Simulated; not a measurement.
# The cost of calculations on Fe15AlO24

The system is a periodic cell of composition Fe15AlO24. A run at the r²SCAN level (120 atoms, 1×1×1 k mesh) took 14 s, on one NVIDIA H100 GPU and 10 threads of an AMD EPYC 7R13 (Zen 3). Every run below took under a minute.

Cell: 120 atoms, space group P1, edges of 9.823, 9.822 and 13.619 Å, angles of 90°, 90° and 120°, 9.48 Å³ per atom. Single point with forces, populations and analysis of states, computed with an electronic-structure code. Settings: plane waves to 500 eV with PAW; a 1×1×1 k mesh; spin-polarised. r²SCAN took 14 s on one NVIDIA H100 GPU and 10 threads of an AMD EPYC 7R13 (Zen 3). Result: gap 1.47 eV, net moment 5.00 μB.

Starting cell: 120 atoms, space group P1, edges of 9.822, 9.822 and 13.607 Å, angles of 90°, 90° and 120°, 9.47 Å³ per atom. Relaxation of the atoms and part of the cell, run with an electronic-structure code. Further output: populations and fields on a grid. Settings: plane waves to 420 eV with PAW; a 1×1×1 shifted k mesh; spin-polarised; symmetry off. PBEsol took 19 s on one NVIDIA H100 GPU and 10 threads of an AMD EPYC 7R13 (Zen 3). Result: relaxed volume 9.48 Å³/atom, gap 0.46 eV, net moment 5.00 μB.

The r²SCAN run was launched with `dft run in.yaml --threads 10 --pin off --max-ram 102600MiB --runs-dir r --events-out ev --progress --plain --backend cuda --devices 0, --max-vram 75GiB`.

Each time is the wall time of a single run on a host shared with other jobs, which makes it rough. Other jobs may have used the GPU too. The times of the program are those of a development build of December 2026. With spin, its times can include a search for a lower state. Gaps are read on the k mesh, which can miss the band edges. The 1×1×1 mesh is coarse, and a denser one would cost more. Results belong to these settings; their convergence is not shown here.
